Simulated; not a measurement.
C2H4AlP: results and run times by method

C2H4AlP (SMILES C=[C]1[AlH][PH]1) has 8 atoms, and is taken here as neutral and with spin multiplicity 1. A run at the r²SCAN-D4/def2-SVP level (84 basis functions) finished in 2.1 s, on 2 threads of an Intel Xeon at 2.5 GHz (Skylake/Cascade Lake). Every run below took under ten seconds.

Neighbour distances include: Al–P 2.29 Å, C–P 2.01 Å, Al–C 1.95 Å, C–C 1.32 Å. Single points, computed with an electronic-structure code. Each run used 2 threads of an Intel Xeon at 2.5 GHz (Skylake/Cascade Lake).

Method     Basis                    Energy (hartree)  HOMO–LUMO gap (eV)  Wall time  Notes
r²SCAN-D4  def2-SVP (84 functions)  −661.97884        3.08                2.1 s      no search from other starts
HF         STO-3G (32 functions)    −652.92792        –                   0.35 s

No cost ratio is given, since the runs differ in settings.

The r²SCAN-D4/def2-SVP run was launched with:
    dft run input.yaml --threads 2 --pin off --max-ram 4350MiB --events-out events.jsonl --progress --plain --runs-dir runs

Each time is the wall time of a single run on a host shared with other jobs, which makes it rough. The program was a development build of December 2026, and later builds may differ in speed. Unless noted, its times include a search for a lower state from other starts. Results belong to these settings; their convergence is not shown here.
